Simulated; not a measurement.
# What PBE and CCSD(T) cost for CH4S2Sn

CH4S2Sn (SMILES C[S][Sn][SH]) has 8 atoms, and is taken here as neutral and with spin multiplicity 1. A run at the CCSD(T)/def2-QZVPP level (399 basis functions) finished in 21 s, on one NVIDIA H100 GPU and 2 threads of an AMD EPYC 7R13 (Zen 3). Every run below took under a minute.

Neighbour distances: Sn–S 2.41 to 2.44 Å, C–S 1.81 Å, S–H 1.34 Å, C–H 1.09 Å. Single points, run with an electronic-structure code. Settings: core potential.

| Method | Basis | Energy (hartree) | Correlation energy (hartree) | HOMO–LUMO gap (eV) | Dipole (D) | Wall time | Hardware | Notes |
| --- | --- | --- | --- | --- | --- | --- | --- | --- |
| PBE-D4 | def2-TZVPP (221 functions) | −1050.92679 | – | 2.96 | 0.87 | 3.2 s | 2 threads, AMD EPYC 7R13 (Zen 3) | also forces |
| r²SCAN-D4 | def2-TZVPP (221 functions) | −1051.31940 | – | 3.26 | 0.90 | 6.0 s | 2 threads, AMD EPYC 7R13 (Zen 3) | also forces |
| B3LYP-D4 | def2-TZVPP (221 functions) | −1051.44298 | – | 4.25 | 1.05 | 6.5 s | 2 threads, AMD EPYC 7R13 (Zen 3) | also forces |
| PBE0-D4 | def2-TZVPP (221 functions) | −1051.00122 | – | 4.65 | – | 4.5 s | 2 threads, AMD EPYC 7R13 (Zen 3) |  |
| ωB97M-V | def2-TZVPP (221 functions) | −1051.19564 | – | 8.33 | 1.16 | 15 s | 2 threads, AMD EPYC 7R13 (Zen 3) | also forces |
| B2PLYP | def2-TZVPP (221 functions) | −1050.81342 | – | – | – | 9.0 s | 2 threads, AMD EPYC 7R13 (Zen 3) | 15 frozen orbitals |
| CCSD(T) | def2-TZVPP (221 functions) | −1049.63245 | −0.91170 | – | – | 4.4 s | 1 × NVIDIA H100 + 2 threads, AMD EPYC 7R13 (Zen 3) | 15 frozen orbitals |
| CCSD(T) | def2-QZVPP (399 functions) | −1049.88876 | −1.14186 | – | – | 21 s | 1 × NVIDIA H100 + 2 threads, AMD EPYC 7R13 (Zen 3) | 15 frozen orbitals |

On like hardware and at like settings, r²SCAN-D4/def2-TZVPP took about 1.9 times as long as PBE-D4/def2-TZVPP, and ωB97M-V/def2-TZVPP about 4.8 times. No ratio to PBE-D4/def2-TZVPP is drawn for some of the others, since the runs differ in hardware or settings.

Neighbour distances at the start: Sn–S 2.44 to 2.45 Å, C–S 1.83 Å, S–H 1.33 Å, C–H 1.08 Å. Geometry optimisation, computed with an electronic-structure code. Settings: def2-TZVP (179 functions); core potential. PBE0-D4 took 34 s on one NVIDIA H100 GPU and 2 threads of an AMD EPYC 7R13 (Zen 3). Result: energy −1050.99945 hartree, dipole 1.07 D.

The CCSD(T)/def2-QZVPP run was launched with `dft run in.yaml --threads 2 --pin off --events-out ev --progress --plain --max-ram 32768MiB --backend cuda --devices 0, --max-vram 18GiB`.

Each time is the wall time of a single run on a host shared with other jobs, which makes it rough. Other jobs may have used the GPU too. The program was a development build of December 2026, and later builds may differ in speed. Unless noted, its times include a search for a lower state from other starts. The results hold for the settings shown, and need not be converged.
